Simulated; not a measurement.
# What PBE and RPA@PBE cost for Pt4

Pt4 has 4 atoms, and is taken here as neutral and with spin multiplicity 3, which need not be its ground state. A run at the RPA@PBE/def2-TZVP level (160 basis functions) took 16 s, on 4 threads of an Arm Neoverse V2, building on an earlier run. Every run below took under five minutes.

Neighbour distances: Pt–Pt 2.49 to 3.36 Å. Single points, computed with an electronic-structure code. Settings: def2-TZVP (160 functions); unrestricted; no search from other starts; core potential; started from an earlier run. Each run used 4 threads of an Arm Neoverse V2.

| Method | Energy (hartree) | Correlation energy (hartree) | Wall time | Notes |
| --- | --- | --- | --- | --- |
| LDA | −476.73310 | – | 8.5 s |  |
| PBE-D4 | −477.58836 | – | 18 s |  |
| r²SCAN-D4 | −477.58893 | – | 45 s |  |
| HF | −473.62224 | – | 12 s |  |
| CAM-B3LYP-D4 | −477.12263 | – | 2.0 min |  |
| LC-ωPBE | −477.34799 | – | 84 s |  |
| PBE0-D4 | −477.32628 | – | 16 s |  |
| MP2 | −475.36855 | −1.74632 | 14 s | no frozen orbitals |
| RPA@PBE | −475.80014 | −2.34743 | 16 s | no frozen orbitals |

No ratio to PBE-D4 is drawn for the higher levels, because of a start from an earlier run. ⟨S²⟩ of the unrestricted determinant reaches 2.80, against 2.00 for a pure spin state.

The RPA@PBE run was launched with `dft run in.yaml --threads 4 --pin off --events-out ev --progress --plain --max-ram 3916MiB`.

Times are wall-clock times, each measured once on a host shared with other jobs, which makes it rough. The times of the program are those of a development build of December 2026. Results belong to these settings; their convergence is not shown here.
